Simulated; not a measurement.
# Timings for ZnTlBr3: PBE, HSE06 and more

The system is a crystal of composition ZnTlBr3. A run at the HSE06 level (5 atoms, 4×4×4 k mesh) finished in 98 s, on 2 threads of an Arm Neoverse V2.

Cell: 5 atoms, space group Pm-3m, edges of 5.200 Å, angles of 90°, 28.13 Å³ per atom. Single points with forces and stress, run with an electronic-structure code. Settings: a 4×4×4 k mesh; no spin polarisation.

| Method | Basis | Gap (eV) | Pressure (GPa) | Wall time | Hardware | Notes |
| --- | --- | --- | --- | --- | --- | --- |
| PBE | PAW, 420 eV | 0.29 | 1.3 | 0.92 s | 4 threads, Arm Neoverse V2 |  |
| r²SCAN | PAW, 500 eV | 0.88 | 0.0 | 4.2 s | 2 threads, Arm Neoverse V1 |  |
| HSE06 | PAW, 420 eV | 1.49 | 0.7 | 98 s | 2 threads, Arm Neoverse V2 | also bands on a path |

No ratio to PBE is drawn for r²SCAN or HSE06, since the runs differ in hardware and settings. From PBE to HSE06 the gap goes from 0.29 to 1.49 eV.

Starting cell: 5 atoms, space group Pm-3m, edges of 5.134 Å, angles of 90°, 27.06 Å³ per atom. Relaxation of cell and atoms, run with an electronic-structure code. Further output: fields on a grid. Settings: plane waves to 500 eV with PAW; a 4×4×4 k mesh; no spin polarisation. r²SCAN+rVV10 took 19 s on 2 threads of an AMD EPYC 7R13 (Zen 3). Result: relaxed volume 27.44 Å³/atom, gap 0.93 eV.

The HSE06 run was launched with `dft run input.yaml --threads 2 --pin off --max-ram 2211MiB --backend cpu --events-out ev --progress --plain --runs-dir out`.

Times are wall-clock times, each measured once on a shared host, where other jobs can slow it. The program was a development build of December 2026, and later builds may differ in speed. Gaps are read on the k mesh, which can miss the band edges. The results hold for the settings shown, and need not be converged.
